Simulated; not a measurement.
# What PBE0 and CCSD(T) cost for C2HF

C2HF (SMILES C#CF) has 4 atoms, and is taken here as neutral and with spin multiplicity 3, which need not be its ground state. A run at the CCSD(T)/def2-TZVPP level (107 basis functions) took 32 s, on 1 thread of an Arm Neoverse V2.

Neighbour distances: C–F 1.33 Å, C–C 1.34 Å, C–H 1.10 Å. Single points, run with an electronic-structure code. Settings: unrestricted. Hardware for each run: 1 thread of an Arm Neoverse V2.

| Method | Basis | Energy (hartree) | Correlation energy (hartree) | Dipole (D) | Wall time | Notes |
| --- | --- | --- | --- | --- | --- | --- |
| PBE0 | def2-TZVPD (123 functions) | −176.32326 | – | 0.92 | 4.8 s | also forces |
| CCSD(T) | def2-TZVPP (107 functions) | −176.18906 | −0.54193 | – | 32 s | 3 frozen orbitals |

No cost ratio is given, since the runs differ in settings.

The CCSD(T)/def2-TZVPP run was launched with `dft run input.yaml --threads 1 --pin off --max-ram 2610MiB --events-out events.jsonl --progress --plain --runs-dir runs`.

Times are wall-clock times, each measured once on a shared host, where other jobs can slow it. The program was a development build of December 2026, and later builds may differ in speed. Unless noted, its times include a search for a lower state from other starts. The results hold for the settings shown, and need not be converged.
